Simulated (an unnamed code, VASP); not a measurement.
# Mn3Sn: results and run times by method

The system is a crystal of composition Mn3Sn. A run at the r²SCAN level (8 atoms, 7×7×7 k mesh) needed 23 min in VASP, with 1 MPI rank on an AMD EPYC (Zen 5).

Cell: 8 atoms, space group P6_3/mmc, edges of 5.670, 5.670 and 4.530 Å, angles of 90°, 90° and 120°, 15.77 Å³ per atom. Single points with forces, stress and populations, computed with VASP 6.6.1. Settings: a 7×7×7 k mesh; spin-polarised.
- PBE (plane waves to 520 eV with PAW (Mn_pv, Sn_d)): 15 min with 1 MPI rank on a virtual AMD Turin; no gap, pressure −3.8 GPa, largest force 0.002 eV/Å, net moment 18.67 μB
- r²SCAN (plane waves to 440 eV with PAW (Mn_pv, Sn_d); also field gradients): 23 min with 1 MPI rank on an AMD EPYC (Zen 5); no gap, pressure 3.7 GPa, largest force 0.185 eV/Å, net moment 21.82 μB

No ratio is drawn from the two times, since the runs differ in hardware and settings. The time of r²SCAN includes a first step with PBE, which took 4.2 min. A busy host probably lengthened the run of PBE.

Starting cell: 8 atoms, space group P6_3/mmc, edges of 5.756, 5.756 and 4.597 Å, angles of 90°, 90° and 120°, 16.49 Å³ per atom. Relaxation of cell and atoms, computed with the unnamed code. Further output: populations. Settings: plane waves to 500 eV with PAW; an 8×8×8 k mesh; spin-polarised; started from an earlier run; r²SCAN. Result: relaxed volume 16.73 Å³/atom, no gap.

Each step of the r²SCAN (VASP) run was launched with `mpirun -np 1 vasp_std > vasp.out`.

Each time is the wall time of a single run on a host shared with other jobs, which makes it rough. Results belong to these settings; their convergence is not shown here.
